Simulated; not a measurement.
# The cost of calculations on C5B

C5B has 6 atoms, and is taken here as neutral and with spin multiplicity 2. A run at the CCSD(T)/def2-TZVPP level (186 basis functions) finished in 5.3 min, on 4 threads of an Intel Xeon Platinum 8488C (Sapphire Rapids), building on an earlier run. Every run below took under ten minutes.

Neighbour distances: C–C 1.30 to 1.45 Å, B–C 1.52 Å. Single points, run with an electronic-structure code. Settings: unrestricted; no search from other starts; started from an earlier run. Hardware for each run: 4 threads of an Intel Xeon Platinum 8488C (Sapphire Rapids).
- LDA (def2-TZVP, 186 functions): 0.90 s; energy −212.97664 hartree
- PBE-D4 (def2-TZVP, 186 functions; also forces): 3.3 s; energy −214.74753 hartree, dipole 3.14 D
- r²SCAN-D4 (def2-TZVP, 186 functions): 7.0 s; energy −214.88857 hartree
- LC-ωPBE (def2-TZVP, 186 functions): 4.7 s; energy −214.78545 hartree
- PBE0-D4 (def2-TZVP, 186 functions): 6.5 s; energy −214.73861 hartree
- CCSD(T) (def2-TZVPP, 186 functions; 6 frozen orbitals): 5.3 min; energy −214.50738 hartree, correlation energy −0.81972 hartree

No ratio to PBE-D4/def2-TZVP is drawn for the higher levels, since the runs differ in settings. ⟨S²⟩ of the unrestricted determinant reaches 1.34, against 0.75 for a pure spin state. The T1 diagnostic reaches 0.078, so coupled cluster is less dependable here than usual.

The CCSD(T)/def2-TZVPP run was launched with `dft run in.yaml --threads 4 --pin off --events-out ev --progress --plain --max-ram 4787MiB`.

Each time is the wall time of a single run on a shared host, where other jobs can slow it. The program was a development build of December 2026, and later builds may differ in speed. Results belong to these settings; their convergence is not shown here.
